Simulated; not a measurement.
# Zr18HO36F at 3 levels of theory: results, times and hardware

The system is a slab of composition Zr18HO36F. A run at the HSE06-D3(BJ) level (56 atoms, 1×1×1 k mesh) finished in 16 s, on one NVIDIA H100 GPU and 4 threads of an AMD EPYC 7R13 (Zen 3).

Cell: 56 atoms, edges of 10.798, 10.798 and 19.908 Å, angles of 90°, 90° and 60°. Single points, run with an electronic-structure code. Settings: a 1×1×1 k mesh; no spin polarisation. Each one ran with one NVIDIA H100 GPU and 4 threads of an AMD EPYC 7R13 (Zen 3).

| Method | Basis | Gap (eV) | Largest force (eV/Å) | Wall time | Notes |
| --- | --- | --- | --- | --- | --- |
| PBE-D3(BJ) | PAW, 420 eV | 3.88 | 0.538 | 4.8 s | also forces |
| r²SCAN+rVV10 | PAW, 500 eV | 4.39 | 0.484 | 21 s | also forces |
| HSE06-D3(BJ) | PAW, 420 eV | 5.50 | – | 16 s |  |

No ratio to PBE-D3(BJ) is drawn for r²SCAN+rVV10 or HSE06-D3(BJ), since the runs differ in settings. The gap is 1.62 eV wider with HSE06-D3(BJ) than with PBE-D3(BJ).

Each time is the wall time of a single run on a shared host, where other jobs can slow it. Other jobs may have used the GPU too. The times of the program are those of a development build of December 2026. Gaps lie between the cell's highest filled and lowest empty level on the k mesh. Results belong to these settings; their convergence is not shown here.
